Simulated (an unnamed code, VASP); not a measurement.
# What r²SCAN cost for CuSiO3

The system is a crystal of composition CuSiO3. A run at the r²SCAN level (10 atoms, 7×7×7 k mesh) needed 4.3 min in the unnamed code, on 1 thread of an Arm Neoverse N1, building on an earlier run.

Starting cell: 10 atoms, space group R-3c, edges of 5.080, 5.080 and 6.203 Å, angles of 114.2°, 90° and 120°, 12.22 Å³ per atom. Relaxation of cell and atoms, run with VASP 6.6.1. Settings: plane waves to 600 eV with PAW (Cu, O, Si); a 5×5×5 k mesh; no spin polarisation; PBE. Result: relaxed volume 10.77 Å³/atom, no gap.

Another cell: 10 atoms, space group R-3c, edges of 4.707, 4.707 and 5.578 Å, angles of 115°, 115° and 60°, 9.35 Å³ per atom. Single point with forces, stress, bands on a path, DOS, Bader charges, populations and fields on a grid, run with the unnamed code. Settings: plane waves to 500 eV with PAW; a 7×7×7 k mesh; no spin polarisation; started from an earlier run. r²SCAN took 4.3 min on 1 thread of an Arm Neoverse N1. Result: no gap, pressure 60.1 GPa, largest force 10.480 eV/Å.

The forces show that the atoms are well away from equilibrium.

The r²SCAN run was launched with `dft run input.yaml --threads 1 --pin off --max-ram 2560MiB --backend cpu --events-out ev --progress --plain --runs-dir out`.

Times are wall-clock times, each measured once on a host shared with other jobs, which makes it rough. The times of the unnamed code are those of a development build of December 2026. The results hold for the settings shown, and need not be converged.
